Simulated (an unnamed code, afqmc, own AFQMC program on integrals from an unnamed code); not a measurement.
The cost of calculations on CH3FOSW

CH3FOSW has 8 atoms, and is taken here as neutral and with spin multiplicity 1. A run at the CCSD(T)/def2-QZVPP level (412 basis functions) finished in 17 s in the unnamed code, on one NVIDIA H100 GPU and 1 thread of an AMD EPYC 7R13 (Zen 3).

Neighbour distances include: W–S 2.13 Å, W–F 1.87 Å, W–O 1.69 Å, W–C 2.09 Å. Single points, run with the unnamed code. Settings: core potential. Each one ran with one NVIDIA H100 GPU and 1 thread of an AMD EPYC 7R13 (Zen 3).

Method   Basis                       Energy (hartree)  Correlation energy (hartree)  Wall time  Notes
PBE      def2-TZVP (188 functions)   −680.20887        –                             4.1 s      unrestricted
r²SCAN   def2-TZVP (188 functions)   −680.46738        –                             5.5 s      unrestricted
HF       def2-SVP (107 functions)    −677.62857        –                             7.0 s      unrestricted
B3LYP    def2-TZVP (188 functions)   −680.58662        –                             6.5 s      unrestricted
PBE0     def2-TZVP (188 functions)   −680.16661        –                             6.0 s      unrestricted
ωB97M-V  def2-TZVP (188 functions)   −680.35150        –                             9.5 s      unrestricted
B2PLYP   def2-TZVP (188 functions)   −680.09189        –                             11 s       12 frozen orbitals; unrestricted
CCSD(T)  def2-TZVPP (233 functions)  −679.22396        −1.15485                      5.5 s      12 frozen orbitals
CCSD(T)  def2-QZVPP (412 functions)  −679.32052        −1.22917                      17 s       12 frozen orbitals

No ratio to PBE/def2-TZVP is drawn for the higher levels, because of different settings or searches for a lower state.

The geometry is the same as above. Single point, run with afqmc (an in-house AFQMC program). Settings: def2-SVP (107 functions); 32 correlated electrons; integrals made beforehand. AFQMC/CISD (phaseless, with the CISD trial state; statistical error 0.72 millihartree) result: energy −678.55904 hartree.

The CCSD(T)/def2-QZVPP run was launched with:
    dft run in.yaml --threads 1 --pin off --events-out ev --progress --plain --max-ram 24576MiB --backend cuda --devices 0, --max-vram 18GiB

Times are wall-clock times, each measured once on a shared host, where other jobs can slow it. Other jobs may have used the GPU too. The times of the unnamed code are those of a development build of December 2026. Unless noted, its times include a search for a lower state from other starts. The results hold for the settings shown, and need not be converged.
